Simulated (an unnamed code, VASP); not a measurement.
# The cost of calculations on LaWN3

The system is a crystal of composition LaWN3. A run at the HSE06 level (5 atoms, 4×4×4 k mesh) needed 50 s in the unnamed code, on 4 threads of an Arm Neoverse V2.

Cell: 5 atoms, space group R3m, edges of 4.024 Å, angles of 89.5°, 13.03 Å³ per atom. Single points with forces and stress, run with the unnamed code. Settings: no spin polarisation.

| Method | Basis | k mesh | Gap (eV) | Pressure (GPa) | Largest force (eV/Å) | Wall time | Hardware | Notes |
| --- | --- | --- | --- | --- | --- | --- | --- | --- |
| PBE | PAW, 420 eV | 6×6×6 | 0.83 | 3.2 | 0.440 | 2.7 s | 4 threads, Arm Neoverse V2 | also bands on a path |
| r²SCAN | PAW, 500 eV | 4×4×4 | 1.23 | −0.1 | 0.138 | 5.0 s | 4 threads, Intel Xeon at 2.5 GHz (Skylake/Cascade Lake) |  |
| HF | PAW, 420 eV | 4×4×4 | 7.56 | 1.2 | 1.633 | 54 s | 4 threads, Arm Neoverse V2 | also bands on a path and fields on a grid |
| HSE06 | PAW, 420 eV | 4×4×4 | 1.69 | −3.1 | 0.144 | 50 s | 4 threads, Arm Neoverse V2 | also bands on a path and fields on a grid |
| PBE0 | PAW, 420 eV | 4×4×4 | 2.39 | −3.0 | 0.216 | 50 s | 4 threads, Arm Neoverse V2 | also bands on a path and fields on a grid |

At the same numerical settings on the same kind of machine, PBE0 took about as long as HF.

The cell is the same as above. Single points with forces and stress, run with VASP 6.6.1.

| Method | Basis | k mesh | Gap (eV) | Pressure (GPa) | Largest force (eV/Å) | Hardware | Notes |
| --- | --- | --- | --- | --- | --- | --- | --- |
| PBE+SOC | PAW (La, N, W_sv), 600 eV | 6×6×6 | – | 3.9 | 0.533 | 1 MPI rank, Intel Xeon Platinum 8259CL (Cascade Lake) | noncollinear spin; also populations |
| HF | PAW (La, N, W_sv), 520 eV | 4×4×4 | 7.58 | 0.7 | 1.718 | 1 MPI rank, AMD EPYC 7R13 (Zen 3) | no spin polarisation |
| HSE06 | PAW (La, N, W_sv), 520 eV | 4×4×4 | 1.68 | −2.7 | 0.075 | 1 MPI rank, Intel Xeon Platinum 8488C (Sapphire Rapids) | no spin polarisation |

Starting cell: 5 atoms, space group R3m, edges of 4.039 Å, angles of 89.6°, 13.18 Å³ per atom. Relaxations of cell and atoms, run with the unnamed code. Settings: a 6×6×6 k mesh; no spin polarisation. Each run used 4 threads of an Arm Neoverse V2.

| Method | Basis | Relaxed volume (Å³/atom) | Gap (eV) | Wall time |
| --- | --- | --- | --- | --- |
| LDA | PAW, 420 eV | 12.47 | 0.53 | 15 s |
| r²SCAN | PAW, 500 eV | 13.03 | 1.03 | 19 s |

No ratio is drawn from the two times, since the runs differ in settings.

The HSE06 (unnamed code) run was launched with `dft run input.yaml --threads 4 --pin off --max-ram 5529MiB --backend cpu --events-out ev --progress --plain --runs-dir out`.

Times are wall-clock times, each measured once on a shared host, where other jobs can slow it. The times of the unnamed code are those of a development build of December 2026. Gaps are read on the k mesh, which can miss the band edges. Results belong to these settings; their convergence is not shown here.
